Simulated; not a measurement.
# How long does r²SCAN take for Si2HClF2?

Si2HClF2 (SMILES F[Si](F)([SiH])Cl) has 6 atoms, and is taken here as neutral and with spin multiplicity 3, which need not be its ground state. A run at the r²SCAN-D4/def2-SVP level (87 basis functions) took 11 s, on 1 thread of an AMD EPYC (Zen 3). Every run below took under a minute.

Neighbour distances: Si–Cl 2.02 Å, Si–Si 2.24 Å, Si–F 1.60 to 1.61 Å, Si–H 1.47 Å. Single points, computed with an electronic-structure code. Settings: unrestricted. Each one ran with 1 thread of an AMD EPYC (Zen 3).

| Method | Basis | Energy (hartree) | Wall time | Notes |
| --- | --- | --- | --- | --- |
| r²SCAN-D4 | def2-SVP (87 functions) | −1238.91130 | 11 s | no search from other starts |
| HF | STO-3G (38 functions) | −1222.46246 | 1.6 s |  |

No cost ratio is given, since the runs differ in settings.

The r²SCAN-D4/def2-SVP run was launched with `dft run input.yaml --threads 1 --pin off --max-ram 2610MiB --events-out events.jsonl --progress --plain --runs-dir runs`.

Each time is the wall time of a single run on a shared host, where other jobs can slow it. The times of the program are those of a development build of December 2026. Unless noted, its times include a search for a lower state from other starts. The results hold for the settings shown, and need not be converged.
